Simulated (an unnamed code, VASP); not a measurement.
# What HSE06 cost for Li64O32

The system is a supercell of composition Li64O32. A run at the HSE06 level (96 atoms, 1×1×1 shifted k mesh) finished in 2.6 min in the unnamed code, on 8 threads of an Intel Xeon Platinum 8259CL (Cascade Lake).

Starting cell: 96 atoms, edges of 9.145 Å, angles of 90°, 7.97 Å³ per atom. Relaxation of the atoms, run with the unnamed code. Settings: plane waves to 500 eV with PAW; a 1×1×1 k mesh; no spin polarisation. r²SCAN took 2.7 min on 4 threads of an Intel Xeon Platinum 8488C (Sapphire Rapids). Result: gap 5.76 eV.

Another structure of this composition: 96 atoms, edges of 9.160 Å, angles of 90°, 8.01 Å³ per atom. Single point with forces, populations, fields on a grid and analysis of states, run with the unnamed code. Settings: plane waves to 420 eV with PAW; a 1×1×1 shifted k mesh; no spin polarisation; symmetry off. HSE06 took 2.6 min on 8 threads of an Intel Xeon Platinum 8259CL (Cascade Lake). Result: gap 7.29 eV, largest force 0.038 eV/Å.

Another structure of this composition, at the start: 96 atoms, edges of 9.252 Å, angles of 90°, 8.25 Å³ per atom. Relaxation of the atoms, computed with VASP 6.6.1. Settings: plane waves to 650 eV with PAW (Li_sv, O); a 1×1×1 k mesh; no spin polarisation; PBE. Result: gap 4.95 eV.

The HSE06 run was launched with `dft run in.yaml --threads 8 --pin off --max-ram 13300MiB --runs-dir r --events-out ev --progress --plain`.

Each time is the wall time of a single run on a host shared with other jobs, which makes it rough. The unnamed code was a development build of December 2026, and later builds may differ in speed. Gaps lie between the cell's highest filled and lowest empty level on the k mesh. Results belong to these settings; their convergence is not shown here.
